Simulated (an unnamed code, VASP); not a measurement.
# What HSE06 cost for InAl15As15P

The system is an interface cell of composition InAl15As15P. A run at the HSE06 level (32 atoms, 4×3×1 k mesh) finished in 24 s in the unnamed code, on one NVIDIA GB200 GPU and 8 threads of an Arm Neoverse V2.

Cell: 32 atoms, edges of 4.012, 5.674 and 32.196 Å, angles of 90°. Single point with forces, populations and analysis of states, run with the unnamed code. Settings: plane waves to 420 eV with PAW; a 4×3×1 k mesh; no spin polarisation. HSE06 took 24 s on one NVIDIA GB200 GPU and 8 threads of an Arm Neoverse V2. Result: gap 2.03 eV, largest force 0.042 eV/Å.

The cell is the same as above. Single point with forces and stress, computed with VASP 6.6.1. Settings: plane waves to 400 eV with PAW (Al, As, In_d, P); a 6×4×1 k mesh; no spin polarisation. PBEsol result: gap 1.26 eV, largest force 0.020 eV/Å.

The HSE06 run was launched with `dft run in.yaml --threads 8 --pin off --max-ram 118750MiB --runs-dir r --events-out ev --progress --plain --backend cuda --devices 0, --max-vram 170GiB`.

Times are wall-clock times, each measured once on a shared host, where other jobs can slow it. Other jobs may have used the GPU too. The unnamed code was a development build of December 2026, and later builds may differ in speed. Gaps lie between the cell's highest filled and lowest empty level on the k mesh. Results belong to these settings; their convergence is not shown here.
